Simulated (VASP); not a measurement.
# What PBEsol and HSE06 cost for FeC23

The system is a supercell of composition FeC23. A run at the HSE06 level (24 atoms, 2×2×2 k mesh) finished in 6.5 min in VASP, with 4 MPI ranks on an AMD EPYC 7R13 (Zen 3).

Cell: 24 atoms, edges of 7.566, 5.044 and 5.044 Å, angles of 60°, 5.67 Å³ per atom. Single points with forces, stress and populations, run with VASP 6.6.1. Settings: plane waves to 450 eV with PAW (C, Fe); spin-polarised; symmetry off; total moment held. Each run used 4 MPI ranks on an AMD EPYC 7R13 (Zen 3).
- PBEsol+U (3×5×5 mesh; U = 4 eV on Fe): 11 min; largest force 0.042 eV/Å
- HSE06 (2×2×2 mesh; PRECFOCK = Fast; NKRED = 2): 6.5 min; largest force 0.730 eV/Å

No cost ratio is given, since the runs differ in settings. The time of HSE06 includes a first step with PBE, which took 96 s. A busy host probably lengthened the run of HSE06.

Each step of the HSE06 run was launched with `mpirun -np 4 vasp_std > vasp.out`.

Times are wall-clock times, each measured once on a shared host, where other jobs can slow it. The 2×2×2 mesh is coarse, and a denser one would cost more. The results hold for the settings shown, and need not be converged.
